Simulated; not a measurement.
# SiBrCl3: results and run times by method

SiBrCl3 has 5 atoms, and is taken here as neutral and with spin multiplicity 1. A run at the r²SCAN-D4/def2-SVP level (104 basis functions) finished in 1.8 s, on 2 threads of an Arm Neoverse V2. Every run below took under ten seconds.

Neighbour distances: Br–Cl 2.13 Å, Si–Cl 2.04 to 2.07 Å. No bond of normal length joins BrCl and SiCl2, which come within 3.35 Å. Single points, run with an electronic-structure code. Each run used 2 threads of an Arm Neoverse V2.
- r²SCAN-D4 (def2-SVP, 104 functions; no search from other starts): 1.8 s; energy −4243.32515 hartree
- HF (STO-3G, 54 functions): 0.26 s; energy −4194.06661 hartree

No cost ratio is given, since the runs differ in settings.

The r²SCAN-D4/def2-SVP run was launched with `dft run input.yaml --threads 2 --pin off --max-ram 4350MiB --events-out events.jsonl --progress --plain --runs-dir runs`.

Times are wall-clock times, each measured once on a host shared with other jobs, which makes it rough. The times of the program are those of a development build of December 2026. Unless noted, its times include a search for a lower state from other starts. The results hold for the settings shown, and need not be converged.
